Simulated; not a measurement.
# Ni16CH4 at 3 levels of theory: results, times and hardware

The system is a slab of composition Ni16CH4. A run at the r²SCAN+rVV10 level (21 atoms, 6×6×1 k mesh) needed 3.0 min, on 8 threads of an Arm Neoverse V1. Every run below took under five minutes.

Cell: 21 atoms, edges of 4.984, 4.984 and 26.104 Å, angles of 90°, 90° and 60°. Single points with forces and populations, computed with an electronic-structure code. Settings: a 6×6×1 k mesh; spin-polarised. Each run used 8 threads of an Arm Neoverse V1.

| Method | Basis | Gap (eV) | Largest force (eV/Å) | Net moment (μB) | Wall time |
| --- | --- | --- | --- | --- | --- |
| LDA | PAW, 420 eV | none | 0.745 | 10.46 | 94 s |
| PBE-D4 | PAW, 420 eV | none | 0.254 | 10.84 | 68 s |
| r²SCAN+rVV10 | PAW, 500 eV | none | 0.407 | 13.32 | 3.0 min |

No ratio to PBE-D4 is drawn for r²SCAN+rVV10, since the runs differ in settings.

The r²SCAN+rVV10 run was launched with `dft run input.yaml --threads 8 --pin off --max-ram 15360MiB --backend cpu --events-out ev --progress --plain --runs-dir out`.

Each time is the wall time of a single run on a host shared with other jobs, which makes it rough. The program was a development build of December 2026, and later builds may differ in speed. With spin, its times can include a search for a lower state. Some runs may not have reached the lowest state. Results belong to these settings; their convergence is not shown here.
